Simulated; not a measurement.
# K2NaPdF6 at 2 levels of theory: results, times and hardware

The system is a crystal of composition K2NaPdF6. A run at the r²SCAN level (10 atoms, 6×6×6 k mesh) finished in 2.5 min, on 2 threads of an Arm Neoverse N1. Every run below took under five minutes.

Starting cell: 10 atoms, space group I4/mmm, edges of 6.150 Å, angles of 121.7°, 121.7° and 87.1°, 16.00 Å³ per atom. Relaxation of cell and atoms, computed with an electronic-structure code. Further output: populations. Settings: plane waves to 420 eV with PAW; an 8×8×8 k mesh; spin-polarised. PBE took 4.7 min on 1 thread of an Intel Xeon at 2.7 GHz. Result: relaxed volume 15.95 Å³/atom, gap 0.58 eV, net moment 1.00 μB.

Another cell: 10 atoms, space group I4/mmm, edges of 5.992, 5.992 and 6.150 Å, angles of 119.2°, 119.2° and 90°, 16.00 Å³ per atom. Single point with forces, stress, Bader charges, populations and fields on a grid, computed with an electronic-structure code. Settings: plane waves to 500 eV with PAW; a 6×6×6 k mesh; spin-polarised. r²SCAN took 2.5 min on 2 threads of an Arm Neoverse N1. Result: gap 0.84 eV, pressure −3.7 GPa, largest force 0.408 eV/Å, net moment 1.00 μB.

The r²SCAN run was launched with `dft run input.yaml --threads 2 --pin off --max-ram 4096MiB --backend cpu --events-out ev --progress --plain --runs-dir out`.

Each time is the wall time of a single run on a shared host, where other jobs can slow it. The times of the program are those of a development build of December 2026. With spin, its times can include a search for a lower state. Gaps are read on the k mesh, which can miss the band edges. Results belong to these settings; their convergence is not shown here.
